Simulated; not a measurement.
# How long does PBE0 take for C2H6K2?

C2H6K2 has 10 atoms, and is taken here as neutral and with spin multiplicity 3, which need not be its ground state. A run at the PBE0-D4/def2-TZVP level (164 basis functions) finished in 10 s, on 2 threads of an Arm Neoverse V1. Every run below took under a minute.

Neighbour distances: K–K 3.44 Å, K–C 2.81 to 2.86 Å, C–H 1.11 to 1.12 Å. Single points, run with an electronic-structure code. Settings: def2-TZVP (164 functions); unrestricted; no search from other starts. Hardware for each run: 2 threads of an Arm Neoverse V1.

| Method | Energy (hartree) | Wall time | Notes |
| --- | --- | --- | --- |
| PBE-D4 | −1279.02069 | 6.0 s | started from an earlier run |
| r²SCAN-D4 | −1279.44074 | 16 s | started from an earlier run |
| PBE0-D4 | −1279.11669 | 10 s |  |

No ratio to PBE-D4 is drawn for r²SCAN-D4 or PBE0-D4, because of different settings or a start from an earlier run.

The PBE0-D4 run was launched with `dft run in.yaml --threads 2 --pin off --events-out ev --progress --plain --max-ram 4352MiB`.

Times are wall-clock times, each measured once on a host shared with other jobs, which makes it rough. The program was a development build of December 2026, and later builds may differ in speed. The results hold for the settings shown, and need not be converged.
